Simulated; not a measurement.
# Timings for C2H5BO2: LDA, CCSD(T) and more

C2H5BO2 has 10 atoms, and is taken here as neutral and with spin multiplicity 1. A run at the CCSD(T)/def2-TZVPP level (225 basis functions) finished in 3.3 min, on 2 threads of an Arm Neoverse V1.

Neighbour distances include: C–O 1.20 to 1.47 Å, B–O 1.73 Å, C–C 1.54 Å, B–C 1.60 Å. Single points, run with an electronic-structure code. Each one ran with 2 threads of an Arm Neoverse V1.

| Method | Basis | Energy (hartree) | Correlation energy (hartree) | HOMO–LUMO gap (eV) | Dipole (D) | Wall time | Notes |
| --- | --- | --- | --- | --- | --- | --- | --- |
| LDA | def2-TZVPP (225 functions) | −252.48786 | – | 3.22 | – | 1.7 s |  |
| BLYP-D4 | def2-TZVPP (225 functions) | −254.51938 | – | 3.32 | – | 3.4 s |  |
| B97M-V | def2-TZVPP (225 functions) | −254.54080 | – | 3.97 | – | 15 s |  |
| r²SCAN-D4 | def2-TZVPP (225 functions) | −254.43810 | – | 3.83 | 4.94 | 7.5 s | also forces |
| BHLYP-D4 | def2-TZVPP (225 functions) | −254.44434 | – | 8.24 | – | 4.2 s |  |
| HSE06-D4 | def2-TZVPP (225 functions) | −254.27581 | – | 5.04 | – | 4.4 s |  |
| PBE0-D4 | def2-TZVPP (225 functions) | −254.28928 | – | 5.83 | – | 3.9 s |  |
| B2PLYP | def2-TZVPP (225 functions) | −254.38147 | – | – | – | 8.5 s | 5 frozen orbitals |
| MP2 | def2-QZVPP (435 functions) | −254.08861 | −0.96454 | – | – | 35 s | 5 frozen orbitals |
| RPA@PBE | def2-TZVPP (225 functions) | −254.49495 | −1.44008 | – | – | 9.5 s | 5 frozen orbitals |
| CCSD(T) | def2-TZVPP (225 functions) | −254.07851 | −0.96588 | – | – | 3.3 min | 5 frozen orbitals |

At the same numerical settings on the same kind of machine, B2PLYP/def2-TZVPP took about 5.0 times as long as LDA/def2-TZVPP, RPA@PBE/def2-TZVPP about 5.6 times and CCSD(T)/def2-TZVPP about 120 times. No ratio to LDA/def2-TZVPP is drawn for r²SCAN-D4/def2-TZVPP or MP2/def2-QZVPP, since the runs differ in settings.

The CCSD(T)/def2-TZVPP run was launched with `dft run in.yaml --threads 2 --pin off --events-out ev --progress --plain --max-ram 4352MiB`.

Each time is the wall time of a single run on a shared host, where other jobs can slow it. The program was a development build of December 2026, and later builds may differ in speed. Unless noted, its times include a search for a lower state from other starts. The results hold for the settings shown, and need not be converged.
